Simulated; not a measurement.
GeNH9O: results and run times by method

GeNH9O has 12 atoms, and is taken here as neutral and with spin multiplicity 1. A run at the CCSD(T)/def2-TZVPP level (236 basis functions) took 2.5 min, on 4 threads of an Arm Neoverse V1. Every run below took under five minutes.

Neighbour distances include: Ge–O 1.80 Å, Ge–H 1.53 to 1.55 Å, O–H 0.96 Å, N–H 1.01 Å. No bond of normal length joins GeH4O, H2 and NH3, which come within 2.17 Å. The geometry need not be a minimum. Single points, run with an electronic-structure code. Hardware for each run: 4 threads of an Arm Neoverse V1.

Method     Basis                       Energy (hartree)  Correlation energy (hartree)  HOMO–LUMO gap (eV)  Wall time  Notes
BLYP-D4    def2-TZVPP (236 functions)  −2212.45697       –                             –                   1.6 s
PBE-D4     def2-TZVPP (236 functions)  −2211.95955       –                             –                   1.4 s
B97M-V     def2-TZVPP (236 functions)  −2212.01884       –                             –                   8.0 s
r²SCAN-D4  def2-TZVPP (236 functions)  −2212.35553       –                             –                   3.2 s
HF         STO-3G (37 functions)       −2184.49258       –                             –                   0.15 s
B3LYP-D4   def2-TZVPP (236 functions)  −2212.50992       –                             –                   2.0 s
PBE0-D4    def2-TZVPP (236 functions)  −2212.02383       –                             7.84                2.3 s
ωB97M-V    def2-TZVPP (236 functions)  −2212.24475       –                             –                   6.5 s
B2PLYP     def2-TZVPP (236 functions)  −2211.96778       –                             –                   3.9 s      11 frozen orbitals
MP2        def2-QZVPP (473 functions)  −2211.09882       −1.08759                      –                   19 s       11 frozen orbitals
RPA@PBE    def2-TZVPP (236 functions)  −2211.19415       −1.28613                      –                   4.5 s      11 frozen orbitals
CCSD(T)    def2-TZVPP (236 functions)  −2210.80670       −0.84508                      –                   2.5 min    11 frozen orbitals

On like hardware and at like settings, B2PLYP/def2-TZVPP took about 2.7 times as long as PBE-D4/def2-TZVPP, RPA@PBE/def2-TZVPP about 3.1 times and CCSD(T)/def2-TZVPP about 100 times. No ratio to PBE-D4/def2-TZVPP is drawn for MP2/def2-QZVPP, since the runs differ in settings.

The CCSD(T)/def2-TZVPP run was launched with:
    dft run in.yaml --threads 4 --pin off --events-out ev --progress --plain --max-ram 9574MiB

Each time is the wall time of a single run on a host shared with other jobs, which makes it rough. The times of the program are those of a development build of December 2026. Unless noted, its times include a search for a lower state from other starts. The results hold for the settings shown, and need not be converged.
